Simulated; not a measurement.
# Timings for K4BeAs2: PBE, PBE0 and more

The system is a crystal of composition K4BeAs2. A run at the PBE0 level (7 atoms, 4×4×4 k mesh) needed 2.6 min, on 2 threads of an Intel Xeon Platinum 8488C (Sapphire Rapids). Every run below took under five minutes.

Starting cell: 7 atoms, space group R-3m, edges of 9.204 Å, angles of 35.9°, 34.33 Å³ per atom. Relaxations of cell and atoms, run with an electronic-structure code. Settings: a 6×6×6 k mesh; no spin polarisation.

| Method | Basis | Relaxed volume (Å³/atom) | Gap (eV) | Wall time | Hardware |
| --- | --- | --- | --- | --- | --- |
| PBE | PAW, 420 eV | 35.09 | 0.88 | 44 s | 4 threads, Arm Neoverse N1 |
| r²SCAN | PAW (an earlier set), 500 eV | 34.33 | 1.32 | 51 s | 2 threads, Intel Xeon Platinum 8488C (Sapphire Rapids) |

No cost ratio is given, since the runs differ in hardware and settings.

Another cell: 7 atoms, space group R-3m, edges of 9.220 Å, angles of 35.8°, 34.33 Å³ per atom. Single point with forces, stress, DOS, Bader charges, populations and fields on a grid, computed with an electronic-structure code. Settings: plane waves to 420 eV with PAW (an earlier set); a 4×4×4 k mesh; no spin polarisation. PBE0 took 2.6 min on 2 threads of an Intel Xeon Platinum 8488C (Sapphire Rapids). Result: gap 2.18 eV, pressure 0.1 GPa, largest force 0.008 eV/Å.

The PBE0 run was launched with `dft run input.yaml --threads 2 --pin off --max-ram 5632MiB --backend cpu --events-out ev --progress --plain --runs-dir out`.

Each time is the wall time of a single run on a shared host, where other jobs can slow it. The times of the program are those of a development build of December 2026. Gaps are read on the k mesh, which can miss the band edges. The results hold for the settings shown, and need not be converged.
